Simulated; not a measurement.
# Timings for Sr3: PBE, CCSD(T) and more

Sr3 has 3 atoms, and is taken here as neutral and with spin multiplicity 1. A run at the CCSD(T)/def2-TZVPD level (99 basis functions) needed 3.0 s, on 4 threads of an Arm Neoverse V1, building on an earlier run. Every run below took under ten seconds.

Neighbour distances: Sr–Sr 4.27 to 4.28 Å. Single points, computed with an electronic-structure code. Settings: no search from other starts. Each one ran with 4 threads of an Arm Neoverse V1.

| Method | Basis | Energy (hartree) | Correlation energy (hartree) | HOMO–LUMO gap (eV) | Wall time | Notes |
| --- | --- | --- | --- | --- | --- | --- |
| PBE | def2-TZVP (99 functions) | −92.08222 | – | 0.97 | 0.90 s | core potential; started from an earlier run |
| r²SCAN | def2-TZVP (99 functions) | −92.09759 | – | 1.02 | 1.9 s | core potential; started from an earlier run |
| HF | STO-3G (66 functions) | −9297.36483 | – | 8.92 | 0.25 s |  |
| CAM-B3LYP | def2-TZVP (99 functions) | −91.97873 | – | 3.41 | 1.4 s | core potential; started from an earlier run |
| HSE06 | def2-TZVP (99 functions) | −92.05744 | – | 1.25 | 1.1 s | core potential; started from an earlier run |
| ωB97M-V | def2-TZVP (99 functions) | −91.88651 | – | 4.34 | 5.5 s | core potential; started from an earlier run |
| PBE-QIDH | def2-TZVP (99 functions) | −91.89930 | – | – | 1.4 s | no frozen orbitals; core potential; started from an earlier run |
| MP2 | def2-TZVP (99 functions) | −91.56006 | −0.52703 | – | 0.50 s | no frozen orbitals; core potential; started from an earlier run |
| RPA@PBE | def2-TZVP (99 functions) | −91.82296 | −0.80555 | – | 1.6 s | no frozen orbitals; core potential; started from an earlier run |
| CCSD(T) | def2-TZVPD (99 functions) | −91.59380 | −0.56077 | – | 3.0 s | no frozen orbitals; core potential; started from an earlier run |

No ratio to PBE/def2-TZVP is drawn for the higher levels, because of different settings or a start from an earlier run.

The CCSD(T)/def2-TZVPD run was launched with `dft run in.yaml --threads 4 --pin off --events-out ev --progress --plain --max-ram 3916MiB`.

Times are wall-clock times, each measured once on a shared host, where other jobs can slow it. The times of the program are those of a development build of December 2026. The results hold for the settings shown, and need not be converged.
